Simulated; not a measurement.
# What MP2 and CCSD(T) cost for BSnSiH6Cl

BSnSiH6Cl has 10 atoms, and is taken here as neutral and with spin multiplicity 1. A run at the CCSD(T)/def2-SVP level (106 basis functions) took 16 s, on 2 threads of an AMD EPYC 7R43 (Zen 3).

Neighbour distances include: Sn–Cl 2.37 Å, Sn–Si 2.95 Å, B–Sn 2.22 Å, B–Si 2.06 Å. Single points, run with an electronic-structure code. Settings: core potential. Hardware for each run: 2 threads of an AMD EPYC 7R43 (Zen 3).

| Method | Basis | Energy (hartree) | Correlation energy (hartree) | Wall time | Notes |
| --- | --- | --- | --- | --- | --- |
| MP2 | def2-TZVPP (249 functions) | −990.75653 | −0.76940 | 9.9 s | 15 frozen orbitals |
| CCSD(T) | def2-SVP (106 functions) | −990.21370 | −0.52580 | 16 s | 15 frozen orbitals |

No cost ratio is given, since the runs differ in settings.

The CCSD(T)/def2-SVP run was launched with `dft run input.yaml --threads 2 --pin off --max-ram 4350MiB --events-out events.jsonl --progress --plain --runs-dir runs`.

Each time is the wall time of a single run on a host shared with other jobs, which makes it rough. The times of the program are those of a development build of December 2026. Unless noted, its times include a search for a lower state from other starts. The results hold for the settings shown, and need not be converged.
